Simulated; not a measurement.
The cost of calculations on HfBr2F2

HfBr2F2 has 5 atoms, and is taken here with a charge of −1 and with spin multiplicity 2. A run at the PBE0-DH/def2-mTZVP level (146 basis functions) finished in 2.4 min, on 4 threads of an Arm Neoverse V1.

Neighbour distances: Hf–Br 2.49 Å, Hf–F 1.88 Å. Single point, run with an electronic-structure code. Settings: def2-SVPD (163 functions); unrestricted; core potential. ωB97X-V took 2.1 min on 4 threads of an Arm Neoverse V1. Result: energy −5395.02822 hartree.

Another geometry was used too. Neighbour distances: Hf–Br 2.50 to 2.55 Å, Hf–F 1.89 to 1.93 Å. The geometry need not be a minimum. Single point, run with an electronic-structure code. Settings: def2-mTZVP (146 functions); unrestricted; core potential. PBE0-DH (20 frozen orbitals) took 2.4 min on 4 threads of an Arm Neoverse V1. Result: energy −5395.37967 hartree.

The PBE0-DH/def2-mTZVP run was launched with:
    dft run in.yaml --threads 4 --pin off --events-out ev --progress --plain --max-ram 10444MiB

Each time is the wall time of a single run on a shared host, where other jobs can slow it. The program was a development build of December 2026, and later builds may differ in speed. Unless noted, its times include a search for a lower state from other starts. Results belong to these settings; their convergence is not shown here.
